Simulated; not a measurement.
Timings for C6H8FN: r²SCAN, CCSD(T) and more

C6H8FN (SMILES N=C1CC=C(F)CC1) has 16 atoms, and is taken here as neutral and with spin multiplicity 1. A run at the CCSD(T)/def2-SVP level (152 basis functions) finished in 50 s, on 4 threads of an Arm Neoverse V1. Every run below took under a minute.

Neighbour distances include: C–F 1.35 Å, C–N 1.28 Å, C–C 1.34 to 1.53 Å, N–H 1.03 Å. Single points, computed with an electronic-structure code. Each one ran with 4 threads of an Arm Neoverse V1.

Method   Basis                       Energy (hartree)  Correlation energy (hartree)  Wall time  Notes
MP2      def2-TZVPP (360 functions)  −387.29626        −1.42076                      12 s       8 frozen orbitals
CCSD(T)  def2-SVP (152 functions)    −386.68467        −1.25250                      50 s       8 frozen orbitals

No ratio is drawn from the two times, since the runs differ in settings.

Another geometry was used too. Neighbour distances include: C–F 1.36 Å, C–N 1.26 Å, C–C 1.32 to 1.53 Å, N–H 1.02 Å. Single point, run with an electronic-structure code. Settings: def2-SVP (152 functions); no search from other starts. r²SCAN-D4 took 2.6 s on 4 threads of an Arm Neoverse V1. Result: energy −387.51783 hartree.

The CCSD(T)/def2-SVP run was launched with:
    dft run input.yaml --threads 4 --pin off --max-ram 7830MiB --events-out events.jsonl --progress --plain --runs-dir runs

Times are wall-clock times, each measured once on a shared host, where other jobs can slow it. The program was a development build of December 2026, and later builds may differ in speed. Unless noted, its times include a search for a lower state from other starts. The results hold for the settings shown, and need not be converged.
